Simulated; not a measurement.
C5H7BrS at 3 levels of theory: results, times and hardware

C5H7BrS (SMILES BrC=CC1CSC1) has 14 atoms, and is taken here as neutral and with spin multiplicity 1. A run at the CCSD(T)/def2-SVP level (155 basis functions) needed 54 s, on 4 threads of an Arm Neoverse V1. Every run below took under a minute.

Neighbour distances: C–Br 1.90 Å, C–S 1.86 Å, C–C 1.35 to 1.55 Å, C–H 1.10 to 1.11 Å. Single points, run with an electronic-structure code. Hardware for each run: 4 threads of an Arm Neoverse V1.

Method   Basis                       Energy (hartree)  Correlation energy (hartree)  Wall time  Notes
MP2      def2-TZVPP (343 functions)  −3164.66593       −1.27643                      16 s       19 frozen orbitals
CCSD(T)  def2-SVP (155 functions)    −3163.86110       −1.14014                      54 s       19 frozen orbitals

No cost ratio is given, since the runs differ in settings.

Another geometry was used too. Neighbour distances: C–Br 1.89 Å, C–S 1.83 Å, C–C 1.32 to 1.54 Å, C–H 1.08 to 1.09 Å. Single point, computed with an electronic-structure code. Settings: def2-SVP (155 functions); no search from other starts. r²SCAN-D4 took 2.5 s on 4 threads of an Arm Neoverse V1. Result: energy −3166.31086 hartree.

The CCSD(T)/def2-SVP run was launched with:
    dft run input.yaml --threads 4 --pin off --max-ram 7830MiB --events-out events.jsonl --progress --plain --runs-dir runs

Times are wall-clock times, each measured once on a host shared with other jobs, which makes it rough. The times of the program are those of a development build of December 2026. Unless noted, its times include a search for a lower state from other starts. The results hold for the settings shown, and need not be converged.
